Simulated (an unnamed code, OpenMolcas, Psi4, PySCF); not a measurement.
CHNS: results and run times by method

CHNS has 4 atoms, and is taken here with a charge of +1 and with spin multiplicity 2. A run at the CCSD(T)/def2-QZVPP level (214 basis functions) took 16 s in the unnamed code, on one NVIDIA H100 GPU and 2 threads of an AMD EPYC 7R13 (Zen 3).

Neighbour distances: C–S 1.56 Å, C–N 1.20 Å, N–H 1.00 Å. Single points, run with the unnamed code. Settings: unrestricted.

Method    Basis                       Energy (hartree)  Correlation energy (hartree)  Wall time  Hardware                                            Notes
PBE       def2-TZVP (105 functions)   −491.04897        –                             12 s       1 thread, Arm Neoverse V1
revPBE    def2-TZVP (105 functions)   −491.23655        –                             12 s       1 thread, Arm Neoverse V1
r²SCAN    def2-TZVP (105 functions)   −491.24666        –                             26 s       1 thread, Arm Neoverse V1
HF        def2-TZVP (105 functions)   −490.14213        –                             9.3 s      1 thread, Arm Neoverse V1
B3LYP     def2-TZVP (105 functions)   −491.34049        –                             11 s       1 thread, Arm Neoverse V1
HSE06     def2-TZVP (105 functions)   −491.06085        –                             13 s       1 thread, Arm Neoverse V1
ωB97M-V   def2-TZVP (105 functions)   −491.26949        –                             91 s       1 thread, Arm Neoverse V1
PBE-QIDH  def2-TZVP (105 functions)   −490.95913        –                             18 s       1 thread, Arm Neoverse V1                           7 frozen orbitals
MP2       def2-TZVP (105 functions)   −490.59101        −0.44887                      11 s       1 thread, Arm Neoverse V1                           7 frozen orbitals
RPA@PBE   def2-TZVP (105 functions)   −490.86680        −0.77185                      23 s       1 thread, Arm Neoverse V1                           7 frozen orbitals
CCSD(T)   def2-TZVP (105 functions)   −490.65423        −0.51210                      41 s       1 thread, Arm Neoverse V1                           7 frozen orbitals
CCSD(T)   def2-QZVPP (214 functions)  −490.70556        −0.54761                      16 s       1 × NVIDIA H100 + 2 threads, AMD EPYC 7R13 (Zen 3)  7 frozen orbitals
CCSDT     STO-3G (20 functions)       −484.80544        −0.18243                      2.5 s      1 thread, Arm Neoverse V1                           7 frozen orbitals
CCSDT(Q)  STO-3G (20 functions)       −484.80636        −0.18335                      5.1 s      1 thread, Arm Neoverse V1                           7 frozen orbitals
full CI   STO-3G (20 functions)       −484.80634        –                             16 s       1 thread, Arm Neoverse V1                           7 frozen orbitals

No ratio to PBE/def2-TZVP is drawn for the higher levels, because of different hardware or settings or searches for a lower state. ⟨S²⟩ of the unrestricted determinant reaches 0.97, against 0.75 for a pure spin state. MP2/def2-TZVP gives 88 % of the correlation energy of CCSD(T)/def2-TZVP. A busy host probably lengthened the run of CCSD(T)/def2-QZVPP.

The geometry is the same as above. Single points, run with Psi4 1.11. Settings: def2-TZVP (105 functions); unrestricted.

Method  Energy (hartree)  Correlation energy (hartree)  Hardware                                              Notes
PBE     −491.04897        –                             1 thread, Intel Xeon Platinum 8581C (Emerald Rapids)
r²SCAN  −491.24667        –                             1 thread, Intel Xeon Platinum 8581C (Emerald Rapids)
HF      −490.14213        –                             1 thread, AMD EPYC 7R43 (Zen 3)
HSE06   −491.09898        –                             1 thread, Intel Xeon Platinum 8375C (Ice Lake)        also forces
B2PLYP  −491.12279        –                             1 thread, Intel Xeon Platinum 8259CL (Cascade Lake)   7 frozen orbitals; density fitting for correlation
MP2     −490.59101        −0.44887                      1 thread, AMD EPYC 7R43 (Zen 3)                       7 frozen orbitals
MP3     −490.61414        −0.47200                      1 thread, Intel Xeon Platinum 8375C (Ice Lake)        7 frozen orbitals
CCSD    −490.62741        −0.48528                      1 thread, AMD EPYC 7R43 (Zen 3)                       7 frozen orbitals

⟨S²⟩ of the unrestricted determinant reaches 0.94, against 0.75 for a pure spin state. MP2 gives 92 % of the correlation energy of CCSD. The T1 diagnostic reaches 0.054, so coupled cluster is less dependable here than usual.

The geometry is the same as above. Single points, run with PySCF 2.14.0. Settings: STO-6G (20 functions); unrestricted. Each one ran with 1 thread of an Arm Neoverse V1.

Method   Energy (hartree)  Correlation energy (hartree)  Notes
PBE      −489.35388        –
r²SCAN   −489.59397        –
B3LYP    −489.63121        –
B2PLYP   −489.34974        –                             7 frozen orbitals
MP2      −488.65160        −0.14019                      7 frozen orbitals
CISD     −488.67223        −0.16082                      7 frozen orbitals
CCSD(T)  −488.69406        −0.18264                      7 frozen orbitals
CCSDT    −488.69545        −0.18404                      7 frozen orbitals

⟨S²⟩ of the unrestricted determinant reaches 0.98, against 0.75 for a pure spin state. CCSDT lies 1.39 millihartree below CCSD(T).

The geometry is the same as above. Single points, computed with OpenMolcas 26.06. Settings: def2-TZVP (105 functions); unrestricted. Each one ran with 1 thread of an Arm Neoverse V1.

Method  Energy (hartree)
PBE     −491.04897
r²SCAN  −491.24664
HF      −490.14213
B3LYP   −491.34049

⟨S²⟩ of the unrestricted determinant reaches 0.94, against 0.75 for a pure spin state.

The CCSD(T)/def2-QZVPP run was launched with:
    dft run in.yaml --threads 2 --pin off --events-out ev --progress --plain --max-ram 32768MiB --backend cuda --devices 0, --max-vram 18GiB

Times are wall-clock times, each measured once on a shared host, where other jobs can slow it. Other jobs may have used the GPU too. The unnamed code was a development build of December 2026, and later builds may differ in speed. Unless noted, its times include a search for a lower state from other starts. The results hold for the settings shown, and need not be converged.
